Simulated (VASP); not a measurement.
# What PBE and r²SCAN cost for SnS3

The system is a crystal of composition SnS3. A relaxation of cell and atoms at the r²SCAN level (4 atoms, 6×6×6 k mesh) needed 5.7 min in VASP, with 1 MPI rank on an Intel Xeon. Every run below took under ten minutes.

Starting cell: 4 atoms, space group Fm-3m, edges of 4.808 Å, angles of 60°, 19.65 Å³ per atom. Relaxations of cell and atoms, computed with VASP 6.6.1. Settings: a 6×6×6 k mesh; no spin polarisation.
- PBE (plane waves to 500 eV with PAW (S, Sn_d)): 76 s with 1 MPI rank on an Intel Xeon Platinum 8259CL (Cascade Lake); relaxed volume 18.66 Å³/atom, no gap
- r²SCAN (plane waves to 550 eV with PAW (S, Sn_d)): 5.7 min with 1 MPI rank on an Intel Xeon; relaxed volume 18.46 Å³/atom, no gap

No ratio is drawn from the two times, since the runs differ in hardware and settings. The time of r²SCAN includes a first relaxation with PBE, which took 76 s.

Each step of the r²SCAN run was launched with `mpirun -np 1 vasp_std > vasp.out`.

Each time is the wall time of a single run on a shared host, where other jobs can slow it. Results belong to these settings; their convergence is not shown here.
